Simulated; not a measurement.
# How long does CCSD(T) take for InSiH4OF3?

InSiH4OF3 (SMILES F[Si](F)(F)[OH+][InH3-]) has 10 atoms, and is taken here as neutral and with spin multiplicity 1. A run at the CCSD(T)/def2-SVP level (120 basis functions) needed 16 s, on 2 threads of an Intel Xeon 6975P-C (Granite Rapids). Every run below took under a minute.

Neighbour distances include: In–O 2.51 Å, Si–F 1.58 to 1.59 Å, Si–O 1.64 Å, In–H 1.73 to 1.74 Å. Single points, computed with an electronic-structure code. Settings: core potential. Each run used 2 threads of an Intel Xeon 6975P-C (Granite Rapids).

| Method | Basis | Energy (hartree) | Correlation energy (hartree) | HOMO–LUMO gap (eV) | Dipole (D) | Wall time | Notes |
| --- | --- | --- | --- | --- | --- | --- | --- |
| PBE0 | def2-SVPD (180 functions) | −856.13449 | – | 6.45 | 2.30 | 6.0 s | also forces |
| MP2 | def2-TZVPP (272 functions) | −855.48782 | −1.40812 | – | – | 6.0 s | 13 frozen orbitals |
| CCSD(T) | def2-SVP (120 functions) | −854.44878 | −0.98662 | – | – | 16 s | 13 frozen orbitals |

No ratio to PBE0/def2-SVPD is drawn for MP2/def2-TZVPP or CCSD(T)/def2-SVP, since the runs differ in settings.

Another geometry was used too. Neighbour distances include: In–O 2.58 Å, Si–F 1.57 Å, Si–O 1.60 Å, In–H 1.71 to 1.72 Å. Single point, run with an electronic-structure code. Settings: def2-SVP (120 functions); no search from other starts; core potential. r²SCAN-D4 took 1.5 s on 2 threads of an Intel Xeon 6975P-C (Granite Rapids). Result: energy −856.47108 hartree, HOMO–LUMO gap 5.34 eV.

The CCSD(T)/def2-SVP run was launched with `dft run input.yaml --threads 2 --pin off --max-ram 5220MiB --events-out events.jsonl --progress --plain --runs-dir runs`.

Each time is the wall time of a single run on a host shared with other jobs, which makes it rough. The program was a development build of December 2026, and later builds may differ in speed. Unless noted, its times include a search for a lower state from other starts. The results hold for the settings shown, and need not be converged.
